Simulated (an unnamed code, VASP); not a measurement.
# The cost of calculations on KNH2SO3

The system is a periodic cell of composition KNH2SO3. A run at the r²SCAN level (32 atoms, 4×3×3 k mesh) took 60 s in the unnamed code, on 1 thread of an Intel Xeon 6975P-C (Granite Rapids).

Cell: 32 atoms, space group Pbcm, edges of 6.031, 8.485 and 8.341 Å, angles of 90°, 13.34 Å³ per atom. Single points with forces, stress, populations and field gradients, run with the unnamed code. Settings: a 4×3×3 k mesh; no spin polarisation. Hardware for each run: 1 thread of an Intel Xeon 6975P-C (Granite Rapids).

| Method | Basis | Gap (eV) | Pressure (GPa) | Largest force (eV/Å) | Wall time |
| --- | --- | --- | --- | --- | --- |
| PBE | PAW, 420 eV | 5.22 | 1.1 | 0.387 | 38 s |
| r²SCAN | PAW, 500 eV | 5.79 | −2.5 | 0.475 | 60 s |

No ratio is drawn from the two times, since the runs differ in settings.

The cell is the same as above. Single point with forces, stress and field gradients, computed with VASP 6.6.1. Settings: plane waves to 580 eV with PAW (H, K_sv, N, O, S); a 4×3×3 k mesh; no spin polarisation. r²SCAN result: gap 5.79 eV, pressure −3.2 GPa, largest force 0.648 eV/Å.

The forces show that the atoms are well away from equilibrium.

The r²SCAN (unnamed code) run was launched with `dft run input.yaml --threads 1 --pin off --max-ram 2560MiB --backend cpu --events-out ev --progress --plain --runs-dir out`.

Times are wall-clock times, each measured once on a shared host, where other jobs can slow it. The unnamed code was a development build of December 2026, and later builds may differ in speed. Gaps are read on the k mesh, which can miss the band edges. The results hold for the settings shown, and need not be converged.
